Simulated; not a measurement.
# GeSiPH at 12 levels of theory: results, times and hardware

GeSiPH has 4 atoms, and is taken here as neutral and with spin multiplicity 3, which need not be its ground state. A run at the CCSDT(Q)/cc-pVDZ level (68 basis functions) took 6.5 min, on 1 thread of an Intel Xeon at 2.5 GHz. Every run below took under ten minutes.

Neighbour distances: Ge–Si 2.29 Å, Si–P 2.08 Å, P–H 1.44 Å. Single points, run with an electronic-structure code. Settings: cc-pVDZ (68 functions); unrestricted. Hardware for each run: 1 thread of an Intel Xeon at 2.5 GHz.

| Method | Energy (hartree) | Correlation energy (hartree) | Wall time | Notes |
| --- | --- | --- | --- | --- |
| LDA | −2702.76726 | – | 4.9 s |  |
| PBE | −2707.73375 | – | 8.0 s |  |
| r²SCAN | −2708.28355 | – | 15 s |  |
| HF | −2705.52006 | – | 27 s |  |
| B3LYP | −2708.42528 | – | 10 s |  |
| PBE0 | −2707.83410 | – | 9.5 s |  |
| ωB97M-V | −2708.18595 | – | 33 s |  |
| B2PLYP | −2707.66543 | – | 15 s | 24 frozen orbitals |
| RPA@PBE | −2705.95524 | −0.47696 | 14 s | 24 frozen orbitals |
| CCSD(T) | −2705.82811 | −0.30805 | 1.8 min | 24 frozen orbitals |
| CCSDT(Q) | −2705.83207 | −0.31201 | 6.5 min | 24 frozen orbitals |

No ratio to PBE is drawn for the higher levels, because of searches for a lower state. ⟨S²⟩ of the unrestricted determinant reaches 2.17, against 2.00 for a pure spin state. CCSDT(Q) lies 3.96 millihartree below CCSD(T). A busy host probably lengthened the runs of HF and CCSD(T).

Another geometry was used too. Neighbour distances: Ge–Si 2.31 Å, Si–P 2.12 Å, P–H 1.38 Å. The geometry need not be a minimum. Single points, computed with an electronic-structure code. Settings: cc-pVDZ (68 functions). Each run used 1 thread of an Intel Xeon at 2.5 GHz.

| Method | Energy (hartree) | Correlation energy (hartree) | Wall time | Notes |
| --- | --- | --- | --- | --- |
| PBE | −2707.73222 | – | 12 s | unrestricted |
| MP2 | −2705.77286 | −0.26158 | 29 s | 24 frozen orbitals; restricted open-shell; also forces |

No ratio is drawn from the two times, since the runs differ in settings.

The CCSDT(Q) run was launched with `dft run in.yaml --threads 1 --pin off --events-out ev --progress --plain --max-ram 2393MiB`.

Each time is the wall time of a single run on a host shared with other jobs, which makes it rough. The times of the program are those of a development build of December 2026. Unless noted, its times include a search for a lower state from other starts. The results hold for the settings shown, and need not be converged.
